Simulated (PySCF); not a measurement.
# OsO2Cl2 at 4 levels of theory: results, times and hardware

OsO2Cl2 has 5 atoms, and is taken here as neutral and with spin multiplicity 1. A run at the ωB97X level (96 basis functions) took 5.2 s in PySCF, on 2 threads of an Arm Neoverse V1, building on an earlier run.

Neighbour distances: Os–Cl 2.27 Å, Os–O 1.70 Å. Single points with forces, computed with PySCF 2.14.0. Settings: Os def2-SVP with ECP60, O def2-SVP, Cl def2-SVP (96 functions); density fitting; started from an earlier run. Hardware for each run: 2 threads of an Arm Neoverse V1.
- PBE: 4.2 s; energy −1160.74225 hartree, HOMO–LUMO gap 1.13 eV, dipole 0.19 D
- TPSS: 5.8 s; energy −1161.27375 hartree, HOMO–LUMO gap 1.30 eV, dipole 0.37 D
- HF: 2.2 s; energy −1158.09667 hartree, HOMO–LUMO gap 11.01 eV, dipole 0.45 D
- ωB97X: 5.2 s; energy −1161.12750 hartree, HOMO–LUMO gap 8.07 eV, dipole 0.59 D

No ratio to PBE is drawn for TPSS or ωB97X, because of a start from an earlier run.

The ωB97X run was launched with `OMP_NUM_THREADS=2 python run.py`.

Times are wall-clock times, each measured once on a host shared with other jobs, which makes it rough. Results belong to these settings; their convergence is not shown here.
